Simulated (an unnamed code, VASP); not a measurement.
# Timings for Na3OBr: PBE, HSE06 and more

The system is a crystal of composition Na3OBr. A run at the HSE06 level (5 atoms, 4×4×4 k mesh) took 22 s in the unnamed code, on 4 threads of an Arm Neoverse V1.

Cell: 5 atoms, space group Pm-3m, edges of 4.536 Å, angles of 90°, 18.66 Å³ per atom. Single points with forces and stress, computed with the unnamed code. Settings: no spin polarisation.
- PBE (plane waves to 420 eV with PAW; 6×6×6 mesh; also bands on a path): 1.7 s on 4 threads of an Arm Neoverse V1; gap 2.02 eV, pressure 1.6 GPa
- r²SCAN (plane waves to 500 eV with PAW; 4×4×4 mesh): 1.7 s on 4 threads of an Intel Xeon Platinum 8259CL (Cascade Lake); gap 2.61 eV, pressure 0.0 GPa
- HSE06 (plane waves to 420 eV with PAW; 4×4×4 mesh; also bands on a path): 22 s on 4 threads of an Arm Neoverse V1; gap 3.38 eV, pressure 0.4 GPa
- PBE0 (plane waves to 420 eV with PAW; 4×4×4 mesh; also bands on a path and fields on a grid): 23 s on 4 threads of an Arm Neoverse V1; gap 4.09 eV, pressure 0.4 GPa

No ratio to PBE is drawn for r²SCAN, HSE06 or PBE0, since the runs differ in hardware or settings.

Starting cell: 5 atoms, space group Pm-3m, edges of 4.606 Å, angles of 90°, 19.55 Å³ per atom. Relaxation of cell and atoms, run with VASP 6.6.1. Settings: plane waves to 660 eV with PAW (Br, Na_pv, O); a 6×6×6 k mesh; no spin polarisation. r²SCAN result: relaxed volume 18.55 Å³/atom, gap 2.61 eV.

The HSE06 run was launched with `dft run input.yaml --threads 4 --pin off --max-ram 5529MiB --backend cpu --events-out ev --progress --plain --runs-dir out`.

Each time is the wall time of a single run on a shared host, where other jobs can slow it. The times of the unnamed code are those of a development build of December 2026. Gaps are read on the k mesh, which can miss the band edges. The results hold for the settings shown, and need not be converged.
